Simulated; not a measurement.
# What LDA and CCSD(T) cost for C2H7AlOS

C2H7AlOS has 12 atoms, and is taken here as neutral and with spin multiplicity 1. A run at the CCSD(T)/def2-TZVPP level (275 basis functions) finished in 3.7 min, on 4 threads of an Arm Neoverse V1. Every run below took under five minutes.

Neighbour distances include: Al–S 2.41 Å, C–S 1.84 Å, Al–C 1.96 Å, C–O 1.38 Å. Single points, run with an electronic-structure code. Each one ran with 4 threads of an Arm Neoverse V1.

| Method | Basis | Energy (hartree) | Correlation energy (hartree) | HOMO–LUMO gap (eV) | Dipole (D) | Wall time | Notes |
| --- | --- | --- | --- | --- | --- | --- | --- |
| LDA | def2-TZVPP (275 functions) | −792.61878 | – | 4.75 | – | 1.6 s |  |
| revPBE-D4 | def2-TZVPP (275 functions) | −796.19301 | – | 4.85 | – | 2.7 s |  |
| B97M-V | def2-TZVPP (275 functions) | −796.16172 | – | 5.29 | – | 13 s |  |
| r²SCAN-D4 | def2-TZVPP (275 functions) | −796.19938 | – | 5.36 | 1.46 | 6.5 s | also forces |
| HSE06-D4 | def2-TZVPP (275 functions) | −795.89097 | – | 5.97 | – | 4.9 s |  |
| PBE0-D4 | def2-TZVPP (275 functions) | −795.91337 | – | 6.73 | – | 4.5 s |  |
| r²SCANh-D4 | def2-TZVPP (275 functions) | −796.18748 | – | 6.07 | – | 7.5 s |  |
| PBE-QIDH | def2-TZVPP (275 functions) | −795.70871 | – | – | – | 7.5 s | 13 frozen orbitals |
| MP2 | def2-QZVPP (521 functions) | −795.12341 | −0.91971 | – | – | 40 s | 13 frozen orbitals |
| RPA@PBE | def2-TZVPP (275 functions) | −795.54540 | −1.43224 | – | – | 7.0 s | 13 frozen orbitals |
| CCSD(T) | def2-TZVPP (275 functions) | −795.12122 | −0.94307 | – | – | 3.7 min | 13 frozen orbitals |

At the same numerical settings on the same kind of machine, PBE-QIDH/def2-TZVPP took about 4.6 times as long as LDA/def2-TZVPP, RPA@PBE/def2-TZVPP about 4.2 times and CCSD(T)/def2-TZVPP about 140 times. No ratio to LDA/def2-TZVPP is drawn for r²SCAN-D4/def2-TZVPP or MP2/def2-QZVPP, since the runs differ in settings.

The CCSD(T)/def2-TZVPP run was launched with `dft run in.yaml --threads 4 --pin off --events-out ev --progress --plain --max-ram 10444MiB`.

Times are wall-clock times, each measured once on a host shared with other jobs, which makes it rough. The program was a development build of December 2026, and later builds may differ in speed. Unless noted, its times include a search for a lower state from other starts. The results hold for the settings shown, and need not be converged.
